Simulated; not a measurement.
# LaTiNO2: results and run times by method

The system is a crystal of composition LaTiNO2. A relaxation of cell and atoms at the r²SCAN level (20 atoms, 6×6×4 k mesh) finished in 7.0 min, on 8 threads of an Intel Xeon Platinum 8488C (Sapphire Rapids). Every run below took under ten minutes.

Starting cell: 20 atoms, space group P2_1, edges of 5.575, 5.564 and 8.069 Å, angles of 90°, 90.1° and 90°, 12.51 Å³ per atom. Relaxations of cell and atoms, computed with an electronic-structure code. Settings: a 6×6×4 k mesh; no spin polarisation.

| Method | Basis | Relaxed volume (Å³/atom) | Gap (eV) | Wall time | Hardware | Notes |
| --- | --- | --- | --- | --- | --- | --- |
| PBE-D3(BJ) | PAW (an earlier set), 420 eV | 12.22 | 1.31 | 6.9 min | 8 threads, Arm Neoverse V2 |  |
| PBEsol | PAW (an earlier set), 420 eV | 12.06 | 1.25 | 7.1 min | 8 threads, Arm Neoverse V2 |  |
| r²SCAN | PAW (an earlier set), 500 eV | 12.32 | 1.58 | 7.0 min | 8 threads, Intel Xeon Platinum 8488C (Sapphire Rapids) | also fields on a grid |

No ratio to PBE-D3(BJ) is drawn for r²SCAN, since the runs differ in hardware and settings.

The r²SCAN run was launched with `dft run input.yaml --threads 8 --pin off --max-ram 22528MiB --backend cpu --events-out ev --progress --plain --runs-dir out`.

Times are wall-clock times, each measured once on a host shared with other jobs, which makes it rough. The program was a development build of December 2026, and later builds may differ in speed. Gaps are read on the k mesh, which can miss the band edges. Results belong to these settings; their convergence is not shown here.
